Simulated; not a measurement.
# What r²SCAN and PBE0 cost for GeSiH2OF3

GeSiH2OF3 (SMILES [F][Ge][OH+][SiH](F)F) has 8 atoms, and is taken here with a charge of +1 and with spin multiplicity 3, which need not be its ground state. A run at the PBE0/def2-SVPD level (170 basis functions) took 6.6 s, on 2 threads of an Intel Xeon 6975P-C (Granite Rapids).

Neighbour distances include: Ge–F 1.72 Å, Ge–O 2.06 Å, Si–F 1.58 to 1.60 Å, Si–O 1.74 Å. Single point, computed with an electronic-structure code. Settings: def2-SVPD (170 functions); unrestricted. PBE0 took 6.6 s on 2 threads of an Intel Xeon 6975P-C (Granite Rapids). Result: energy −2740.87360 hartree.

Another geometry was used too. Neighbour distances include: Ge–F 1.74 Å, Ge–O 2.31 Å, Si–F 1.57 to 1.63 Å, Si–O 1.66 Å. Single point, run with an electronic-structure code. Settings: def2-SVP (116 functions); unrestricted; no search from other starts. r²SCAN-D4 took 2.5 s on 2 threads of an Intel Xeon 6975P-C (Granite Rapids). Result: energy −2741.38203 hartree.

The PBE0/def2-SVPD run was launched with `dft run input.yaml --threads 2 --pin off --max-ram 4350MiB --events-out events.jsonl --progress --plain --runs-dir runs`.

Times are wall-clock times, each measured once on a host shared with other jobs, which makes it rough. The program was a development build of December 2026, and later builds may differ in speed. Unless noted, its times include a search for a lower state from other starts. Results belong to these settings; their convergence is not shown here.
